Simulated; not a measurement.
# The cost of calculations on Ru2Pt2

Ru2Pt2 has 4 atoms, and is taken here as neutral and with spin multiplicity 1. A run at the RPA@PBE/def2-TZVP level (160 basis functions) finished in 59 s, on 2 threads of an Arm Neoverse V1, building on an earlier run. Every run below took under five minutes.

Neighbour distances: Ru–Pt 2.44 to 2.45 Å, Ru–Ru 2.26 Å. Single points, run with an electronic-structure code. Settings: def2-TZVP (160 functions); no search from other starts; core potential; started from an earlier run. Each one ran with 2 threads of an Arm Neoverse V1.

| Method | Energy (hartree) | Correlation energy (hartree) | HOMO–LUMO gap (eV) | Dipole (D) | Wall time | Notes |
| --- | --- | --- | --- | --- | --- | --- |
| PBE-D4 | −428.65016 | – | 0.10 | 0.59 | 7.0 s | also forces |
| B97M-V | −428.39515 | – | 0.66 | – | 25 s |  |
| r²SCAN-D4 | −428.64392 | – | 0.34 | – | 13 s |  |
| B3LYP-D4 | −428.59067 | – | 1.88 | – | 12 s |  |
| PBE0-D4 | −428.37738 | – | 2.27 | – | 13 s |  |
| ωB97X-V | −428.18631 | – | 6.65 | – | 93 s |  |
| MP2 | −426.79445 | −1.97510 | – | – | 65 s | no frozen orbitals |
| RPA@PBE | −427.30332 | −2.65345 | – | – | 59 s | no frozen orbitals |

No ratio to PBE-D4 is drawn for the higher levels, since the runs differ in settings.

The RPA@PBE run was launched with `dft run in.yaml --threads 2 --pin off --events-out ev --progress --plain --max-ram 4352MiB`.

Times are wall-clock times, each measured once on a host shared with other jobs, which makes it rough. The program was a development build of December 2026, and later builds may differ in speed. The results hold for the settings shown, and need not be converged.
